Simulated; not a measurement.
# The cost of calculations on CH5NOSi2

CH5NOSi2 has 10 atoms, and is taken here as neutral and with spin multiplicity 1. A run at the CCSD(T)/def2-TZVPP level (247 basis functions) needed 28 s, on 4 threads of an Intel Xeon 6975P-C (Granite Rapids).

Neighbour distances include: Si–Si 2.76 Å, Si–O 1.65 to 1.66 Å, Si–N 1.76 Å, Si–C 1.91 Å. Single points, run with an electronic-structure code. Hardware for each run: 4 threads of an Intel Xeon 6975P-C (Granite Rapids).

| Method | Basis | Energy (hartree) | Correlation energy (hartree) | HOMO–LUMO gap (eV) | Dipole (D) | Wall time | Notes |
| --- | --- | --- | --- | --- | --- | --- | --- |
| PBE-D4 | def2-TZVPP (247 functions) | −749.74953 | – | 3.25 | 1.04 | 1.4 s | also forces |
| r²SCAN-D4 | def2-TZVPP (247 functions) | −750.10269 | – | 3.66 | 1.12 | 2.4 s | also forces |
| B3LYP-D4 | def2-TZVPP (247 functions) | −750.30305 | – | 5.22 | 1.20 | 2.4 s | also forces |
| PBE0-D4 | def2-TZVPP (247 functions) | −749.81143 | – | 5.66 | – | 1.6 s |  |
| ωB97X-V | def2-TZVPP (247 functions) | −750.09876 | – | 10.36 | – | 3.9 s |  |
| B2PLYP | def2-TZVPP (247 functions) | −749.88123 | – | – | – | 2.9 s | 13 frozen orbitals |
| MP2 | def2-QZVPP (461 functions) | −749.04823 | −0.87849 | – | – | 11 s | 13 frozen orbitals |
| CCSD(T) | def2-TZVPP (247 functions) | −749.03383 | −0.89090 | – | – | 28 s | 13 frozen orbitals |

At the same numerical settings on the same kind of machine, r²SCAN-D4/def2-TZVPP took about 1.8 times as long as PBE-D4/def2-TZVPP, and B3LYP-D4/def2-TZVPP about 1.8 times. No ratio to PBE-D4/def2-TZVPP is drawn for the other higher levels, since the runs differ in settings.

The CCSD(T)/def2-TZVPP run was launched with `dft run in.yaml --threads 4 --pin off --events-out ev --progress --plain --max-ram 10444MiB`.

Each time is the wall time of a single run on a shared host, where other jobs can slow it. The times of the program are those of a development build of December 2026. Unless noted, its times include a search for a lower state from other starts. The results hold for the settings shown, and need not be converged.
